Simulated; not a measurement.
# The cost of calculations on TaNH4O3

TaNH4O3 has 9 atoms, and is taken here as neutral and with spin multiplicity 3, which need not be its ground state. A run at the CCSD(T)/def2-SVP level (108 basis functions) finished in 2.0 min, on 2 threads of an Intel Xeon Platinum 8259CL (Cascade Lake). Every run below took under five minutes.

Neighbour distances: Ta–O 1.73 to 2.00 Å, Ta–N 2.26 Å, O–H 0.96 Å, N–H 1.02 to 1.03 Å. Single points, run with an electronic-structure code. Settings: unrestricted; core potential. Each run used 2 threads of an Intel Xeon Platinum 8259CL (Cascade Lake).

| Method | Basis | Energy (hartree) | Correlation energy (hartree) | Wall time | Notes |
| --- | --- | --- | --- | --- | --- |
| MP2 | def2-TZVPP (236 functions) | −339.30926 | −1.30595 | 23 s | 4 frozen orbitals |
| CCSD(T) | def2-SVP (108 functions) | −338.65989 | −1.03607 | 2.0 min | 4 frozen orbitals |

No ratio is drawn from the two times, since the runs differ in settings.

Another geometry was used too. Neighbour distances: Ta–O 1.72 to 1.91 Å, Ta–N 1.98 Å, O–H 0.96 Å, N–H 1.02 Å. Single point, computed with an electronic-structure code. Settings: def2-TZVPD (236 functions); unrestricted; core potential. PBE0 took 81 s on 2 threads of an Intel Xeon Platinum 8259CL (Cascade Lake). Result: energy −339.68602 hartree.

The CCSD(T)/def2-SVP run was launched with `dft run input.yaml --threads 2 --pin off --max-ram 5220MiB --events-out events.jsonl --progress --plain --runs-dir runs`.

Each time is the wall time of a single run on a shared host, where other jobs can slow it. The program was a development build of December 2026, and later builds may differ in speed. Unless noted, its times include a search for a lower state from other starts. Results belong to these settings; their convergence is not shown here.
